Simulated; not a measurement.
# HfSiH3O4I3: results and run times by method

HfSiH3O4I3 has 12 atoms, and is taken here as neutral and with spin multiplicity 1. A run at the CCSD(T)/def2-TZVPP level finished in 2.3 min, on one NVIDIA H100 GPU and 2 threads of an AMD EPYC 7R13 (Zen 3). Every run below took under five minutes.

Neighbour distances: Hf–O 1.92 to 1.99 Å, Si–I 2.45 Å, Si–O 1.61 Å, O–H 0.95 Å. Single points, computed with an electronic-structure code. Settings: def2-TZVPP; core potential.

| Method | Energy (hartree) | Dipole (D) | Wall time | Hardware | Notes |
| --- | --- | --- | --- | --- | --- |
| LDA | −1529.32594 | 4.04 | 6.0 s | 8 threads, AMD EPYC 7R43 (Zen 3) | also forces |
| PBE-D4 | −1533.50390 | 3.98 | 8.1 s | 8 threads, AMD EPYC 7R43 (Zen 3) | also forces |
| B97M-V | −1533.75612 | 3.83 | 27 s | 8 threads, AMD EPYC 7R43 (Zen 3) | also forces |
| r²SCAN-D4 | −1534.17704 | 4.02 | 15 s | 8 threads, AMD EPYC 7R43 (Zen 3) | also forces |
| B3LYP-D4 | −1534.30945 | 3.93 | 20 s | 8 threads, AMD EPYC 7R43 (Zen 3) | also forces |
| PBE0-D4 | −1533.56582 | 3.94 | 20 s | 8 threads, AMD EPYC 7R43 (Zen 3) | also forces |
| ωB97M-V | −1533.74254 | 3.99 | 41 s | 8 threads, AMD EPYC 7R43 (Zen 3) | also forces |
| B2PLYP | −1533.05845 | – | 29 s | 8 threads, AMD EPYC 7R43 (Zen 3) |  |
| MP2 | −1531.10511 | – | 22 s | 8 threads, AMD EPYC 7R43 (Zen 3) |  |
| CCSD(T) | −1531.09432 | – | 2.3 min | 1 × NVIDIA H100 + 2 threads, AMD EPYC 7R13 (Zen 3) |  |

With matching settings and hardware, r²SCAN-D4 took about 1.9 times as long as PBE-D4, and ωB97M-V about 5.0 times. No ratio to PBE-D4 is drawn for B2PLYP, MP2 or CCSD(T), since the runs differ in hardware or settings.

The MP2 run was launched with `dft run input.yaml --threads 8 --pin off --max-ram 18432MiB --backend cpu --events-out ev --progress --plain --runs-dir out`.

Each time is the wall time of a single run on a shared host, where other jobs can slow it. Other jobs may have used the GPU too. The program was a development build of December 2026, and later builds may differ in speed. Unless noted, its times include a search for a lower state from other starts. Results belong to these settings; their convergence is not shown here.
